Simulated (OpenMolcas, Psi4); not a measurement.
Timings for BGeNH6: PBE, CCSD(T) and more

BGeNH6 has 9 atoms, and is taken here with a charge of +1 and with spin multiplicity 2. A run at the CCSD(T)/6-31G* level (72 basis functions) took 84 s in Psi4, on 1 thread of an AMD EPYC 7R43 (Zen 3). Every run below took under five minutes.

Neighbour distances include: Ge–N 1.85 Å, B–N 1.39 Å, Ge–H 1.53 to 1.54 Å, N–H 1.01 Å. Single points, computed with Psi4 1.11. Settings: 6-31G* (72 functions); unrestricted.

Method      Energy (hartree)  Correlation energy (hartree)  Wall time  Hardware                                       Notes
PBE         −2159.13115       –                             2.4 min    1 thread, AMD EPYC 7R43 (Zen 3)                also forces
M06-L       −2159.50329       –                             2.4 min    1 thread, AMD EPYC 7R43 (Zen 3)                also forces
HF          −2157.32177       –                             6.9 s      1 thread, AMD EPYC 7R43 (Zen 3)                also forces
HSE06       −2159.19887       –                             61 s       1 thread, Intel Xeon 6975P-C (Granite Rapids)  also forces
PBE0        −2159.17126       –                             77 s       1 thread, AMD EPYC 7R43 (Zen 3)                also forces
ωB97M-V     −2159.36462       –                             3.8 min    1 thread, AMD EPYC 9R45 (Zen 5)
DSD-PBEP86  −2158.51155       –                             20 s       1 thread, Intel Xeon 6975P-C (Granite Rapids)  11 frozen orbitals; density fitting for correlation
MP2         −2157.80454       −0.48277                      5.4 s      1 thread, AMD EPYC 7R43 (Zen 3)                11 frozen orbitals
MP3         −2157.80775       −0.48598                      6.3 s      1 thread, AMD EPYC 9R45 (Zen 5)                11 frozen orbitals
CCSD        −2157.82878       −0.50701                      54 s       1 thread, AMD EPYC 7R43 (Zen 3)                11 frozen orbitals
CCSD(T)     −2157.84358       −0.52182                      84 s       1 thread, AMD EPYC 7R43 (Zen 3)                11 frozen orbitals

With matching settings and hardware, CCSD(T) took about 16 times as long as MP2. No ratio to MP2 is drawn for MP3, since the runs differ in hardware. MP2 gives 93 % of the correlation energy of CCSD(T).

The geometry is the same as above. Single points, computed with OpenMolcas 26.06. Settings: 6-31G* (72 functions). Hardware for each run: 1 thread of an AMD EPYC 7R43 (Zen 3).

Method   Energy (hartree)  Notes
PBE      −2159.13117       unrestricted
r²SCAN   −2159.49771       unrestricted
HF       −2157.38905       unrestricted
PBE0     −2159.19648       unrestricted
CCSD(T)  −2157.87310       11 frozen orbitals; restricted open-shell

The CCSD(T) (Psi4) run was launched with:
    python bgeh6n_ase.py

Each time is the wall time of a single run on a host shared with other jobs, which makes it rough. The results hold for the settings shown, and need not be converged.
